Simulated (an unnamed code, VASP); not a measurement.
What HSE06 cost for Si12C12F4

The system is a slab of composition Si12C12F4. A run at the HSE06 level (28 atoms, 4×3×1 k mesh) needed 6.5 min in the unnamed code, on 7 threads of an Arm Neoverse V2.

Starting cell: 28 atoms, edges of 3.081, 4.357 and 32.444 Å, angles of 90°. Relaxation of the atoms, run with VASP 6.6.1. Settings: plane waves to 520 eV with PAW (C, F, Si); a 6×4×1 k mesh; no spin polarisation. PBEsol result: gap 1.16 eV.

Cell: 28 atoms, edges of 3.081, 4.357 and 32.444 Å, angles of 90°. Its atoms' positions may differ from those above. Single point with forces, populations and analysis of states, run with the unnamed code. Settings: plane waves to 420 eV with PAW; a 4×3×1 k mesh; no spin polarisation. HSE06 took 6.5 min on 7 threads of an Arm Neoverse V2. Result: gap 2.24 eV, largest force 0.529 eV/Å.

The forces show that the atoms are well away from equilibrium.

The HSE06 run was launched with:
    dft run in.yaml --threads 7 --pin off --max-ram 26600MiB --runs-dir r --events-out ev --progress --plain

Each time is the wall time of a single run on a shared host, where other jobs can slow it. The times of the unnamed code are those of a development build of December 2026. Gaps lie between the cell's highest filled and lowest empty level on the k mesh. Results belong to these settings; their convergence is not shown here.
